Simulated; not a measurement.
GeNH4S: results and run times by method

GeNH4S (SMILES [NH3+][Ge]#[SH]) has 7 atoms, and is taken here with a charge of +1 and with spin multiplicity 3, which need not be its ground state. A run at the PBE0/def2-TZVPD level (173 basis functions) needed 19 s, on 1 thread of an Intel Xeon Platinum 8259CL (Cascade Lake). Every run below took under a minute.

Neighbour distances: Ge–S 2.19 Å, Ge–N 2.14 Å, S–H 1.36 Å, N–H 1.03 Å. Single point, computed with an electronic-structure code. Settings: def2-TZVPD (173 functions); unrestricted. PBE0 took 19 s on 1 thread of an Intel Xeon Platinum 8259CL (Cascade Lake). Result: energy −2531.61619 hartree.

Another geometry was used too. Neighbour distances: Ge–S 2.18 Å, Ge–N 2.19 Å, S–H 1.33 Å, N–H 1.02 Å. Single point, run with an electronic-structure code. Settings: def2-SVP (84 functions); unrestricted; no search from other starts. r²SCAN-D4 took 4.2 s on 1 thread of an Intel Xeon Platinum 8259CL (Cascade Lake). Result: energy −2531.55333 hartree.

The PBE0/def2-TZVPD run was launched with:
    dft run input.yaml --threads 1 --pin off --max-ram 2610MiB --events-out events.jsonl --progress --plain --runs-dir runs

Times are wall-clock times, each measured once on a host shared with other jobs, which makes it rough. The program was a development build of December 2026, and later builds may differ in speed. Unless noted, its times include a search for a lower state from other starts. Results belong to these settings; their convergence is not shown here.
